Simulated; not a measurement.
# C7H9N: results and run times by method

C7H9N (SMILES C=C(C)CC=CC#N) has 17 atoms, and is taken here as neutral and with spin multiplicity 1. A run at the r²SCAN-D4/def2-SVP level (157 basis functions) needed 2.1 s, on 4 threads of an Arm Neoverse V1. Every run below took under ten seconds.

Neighbour distances: C–N 1.15 Å, C–C 1.32 to 1.51 Å, C–H 1.08 to 1.09 Å. Single points, computed with an electronic-structure code. Each run used 4 threads of an Arm Neoverse V1.
- r²SCAN-D4 (def2-SVP, 157 functions; no search from other starts): 2.1 s; energy −326.41459 hartree
- HF (STO-3G, 49 functions): 0.20 s; energy −320.72875 hartree

No ratio is drawn from the two times, since the runs differ in settings.

The r²SCAN-D4/def2-SVP run was launched with `dft run input.yaml --threads 4 --pin off --max-ram 8700MiB --events-out events.jsonl --progress --plain --runs-dir runs`.

Times are wall-clock times, each measured once on a shared host, where other jobs can slow it. The program was a development build of December 2026, and later builds may differ in speed. Unless noted, its times include a search for a lower state from other starts. The results hold for the settings shown, and need not be converged.
